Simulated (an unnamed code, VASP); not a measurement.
# Timings for Au2SnO3: PBEsol and r²SCAN

The system is a crystal of composition Au2SnO3. A relaxation of cell and atoms at the r²SCAN+rVV10 level (6 atoms, 12×12×2 k mesh) finished in 39 s in the unnamed code, on 2 threads of an Intel Xeon 6975P-C (Granite Rapids).

Starting cell: 6 atoms, space group P-3m1, edges of 3.097, 3.097 and 11.227 Å, angles of 90°, 90° and 120°, 15.54 Å³ per atom. Relaxation of cell and atoms, computed with the unnamed code. Settings: plane waves to 500 eV with PAW; a 12×12×2 k mesh; no spin polarisation. r²SCAN+rVV10 took 39 s on 2 threads of an Intel Xeon 6975P-C (Granite Rapids). Result: relaxed volume 15.02 Å³/atom, no gap.

The cell is the same as at the start above. Single point with forces and stress, computed with VASP 6.6.1. Settings: plane waves to 700 eV with PAW (Au_sv_GW, O, Sn_d); a 6×6×4 k mesh; no spin polarisation; PBEsol. Result: no gap, pressure 0.1 GPa, largest force 0.065 eV/Å.

The r²SCAN+rVV10 run was launched with `dft run input.yaml --threads 2 --pin off --max-ram 2211MiB --backend cpu --events-out ev --progress --plain --runs-dir out`.

Each time is the wall time of a single run on a host shared with other jobs, which makes it rough. The unnamed code was a development build of December 2026, and later builds may differ in speed. Results belong to these settings; their convergence is not shown here.
